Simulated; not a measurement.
# CH7AlSeSi: results and run times by method

CH7AlSeSi has 11 atoms, and is taken here as neutral and with spin multiplicity 1. A run at the CCSD(T)/def2-TZVPP level (261 basis functions) took 1.9 min, on 4 threads of an AMD EPYC 7R13 (Zen 3). Every run below took under five minutes.

Neighbour distances include: Si–Se 2.36 Å, Al–Se 2.70 Å, Al–Si 2.90 Å, Si–C 1.83 Å. Single points, computed with an electronic-structure code. Each one ran with 4 threads of an AMD EPYC 7R13 (Zen 3).

| Method | Basis | Energy (hartree) | Correlation energy (hartree) | HOMO–LUMO gap (eV) | Dipole (D) | Wall time | Notes |
| --- | --- | --- | --- | --- | --- | --- | --- |
| PBE-D4 | def2-TZVPP (261 functions) | −2975.15104 | – | 4.96 | 2.38 | 2.3 s | also forces |
| r²SCAN-D4 | def2-TZVPP (261 functions) | −2975.76941 | – | 5.52 | 2.47 | 4.3 s | also forces |
| PBE0-D4 | def2-TZVPP (261 functions) | −2975.29290 | – | 6.99 | – | 3.1 s |  |
| ωB97M-V | def2-TZVPP (261 functions) | −2975.64838 | – | 10.78 | 2.46 | 11 s | also forces |
| ωB97X-V | def2-TZVPP (261 functions) | −2975.54157 | – | 11.25 | – | 7.5 s |  |
| B2PLYP | def2-TZVPP (261 functions) | −2975.19396 | – | – | – | 5.5 s | 20 frozen orbitals |
| MP2 | def2-QZVPP (496 functions) | −2973.76663 | −0.99884 | – | – | 21 s | 20 frozen orbitals |
| CCSD(T) | def2-TZVPP (261 functions) | −2973.44747 | −0.74496 | – | – | 1.9 min | 20 frozen orbitals |

At the same numerical settings on the same kind of machine, r²SCAN-D4/def2-TZVPP took about 1.8 times as long as PBE-D4/def2-TZVPP, and ωB97M-V/def2-TZVPP about 4.8 times. No ratio to PBE-D4/def2-TZVPP is drawn for the other higher levels, since the runs differ in settings.

The CCSD(T)/def2-TZVPP run was launched with `dft run in.yaml --threads 4 --pin off --events-out ev --progress --plain --max-ram 10444MiB`.

Times are wall-clock times, each measured once on a shared host, where other jobs can slow it. The program was a development build of December 2026, and later builds may differ in speed. Unless noted, its times include a search for a lower state from other starts. The results hold for the settings shown, and need not be converged.
